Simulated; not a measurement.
# The cost of calculations on In2H4F2

In2H4F2 has 8 atoms, and is taken here with a charge of +1 and with spin multiplicity 2. A run at the RPA@HF/def2-mTZVP level (122 basis functions) finished in 21 s, on 4 threads of an Intel Xeon Platinum 8488C (Sapphire Rapids).

Neighbour distances: In–In 3.40 Å, In–F 2.16 Å, In–H 1.71 Å. Single points, run with an electronic-structure code. Settings: def2-TZVP (186 functions); unrestricted; no search from other starts; core potential; started from an earlier run. Each one ran with 2 threads of an Arm Neoverse V1.

| Method | Energy (hartree) | Wall time |
| --- | --- | --- |
| BLYP-D4 | −582.07327 | 8.0 s |
| PBE-D4 | −581.97697 | 6.5 s |
| r²SCAN-D4 | −582.22683 | 13 s |
| HSE06-D4 | −581.94509 | 12 s |
| PBE0-D4 | −581.95548 | 12 s |
| ωB97M-V | −581.96681 | 79 s |

No ratio to PBE-D4 is drawn for the higher levels, because of a start from an earlier run.

Another geometry was used too. Neighbour distances: In–In 3.37 Å, In–F 2.14 Å, In–H 1.70 Å. Single point, run with an electronic-structure code. Settings: def2-mTZVP (122 functions); unrestricted; core potential. RPA@HF (no frozen orbitals) took 21 s on 4 threads of an Intel Xeon Platinum 8488C (Sapphire Rapids). Result: energy −580.20971 hartree, correlation energy −0.81665 hartree.

The RPA@HF/def2-mTZVP run was launched with `dft run in.yaml --threads 4 --pin off --events-out ev --progress --plain --max-ram 10444MiB`.

Times are wall-clock times, each measured once on a host shared with other jobs, which makes it rough. The times of the program are those of a development build of December 2026. Unless noted, its times include a search for a lower state from other starts. The results hold for the settings shown, and need not be converged.
